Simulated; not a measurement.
# The cost of calculations on SiNH3OCl

SiNH3OCl (SMILES [NH2+]=[Si](O)Cl) has 7 atoms, and is taken here with a charge of +1 and with spin multiplicity 1. A run at the CCSD(T)/def2-TZVP level (154 basis functions) took 65 s, on 1 thread of an Intel Xeon at 2.5 GHz (Skylake/Cascade Lake). Every run below took under five minutes.

Neighbour distances include: Si–Cl 1.96 Å, Si–O 1.58 Å, Si–N 1.64 Å, O–H 0.97 Å. Single points, computed with an electronic-structure code. Hardware for each run: 1 thread of an Intel Xeon at 2.5 GHz (Skylake/Cascade Lake).

| Method | Basis | Energy (hartree) | Correlation energy (hartree) | HOMO–LUMO gap (eV) | Wall time | Notes |
| --- | --- | --- | --- | --- | --- | --- |
| PBE0 | def2-TZVPD (193 functions) | −880.98660 | – | 8.02 | 20 s | also forces |
| CCSD(T) | def2-TZVP (154 functions) | −880.22503 | −0.77637 | – | 65 s | 12 frozen orbitals |

No cost ratio is given, since the runs differ in settings.

Another geometry was used too. Neighbour distances include: Si–Cl 1.92 Å, Si–O 1.57 Å, Si–N 1.67 Å, O–H 0.96 Å. Single point, computed with an electronic-structure code. Settings: def2-SVP (79 functions); no search from other starts. r²SCAN-D4 took 3.9 s on 1 thread of an Intel Xeon at 2.5 GHz (Skylake/Cascade Lake). Result: energy −880.84629 hartree, HOMO–LUMO gap 6.35 eV.

The CCSD(T)/def2-TZVP run was launched with `dft run input.yaml --threads 1 --pin off --max-ram 2610MiB --events-out events.jsonl --progress --plain --runs-dir runs`.

Each time is the wall time of a single run on a host shared with other jobs, which makes it rough. The program was a development build of December 2026, and later builds may differ in speed. Unless noted, its times include a search for a lower state from other starts. The results hold for the settings shown, and need not be converged.
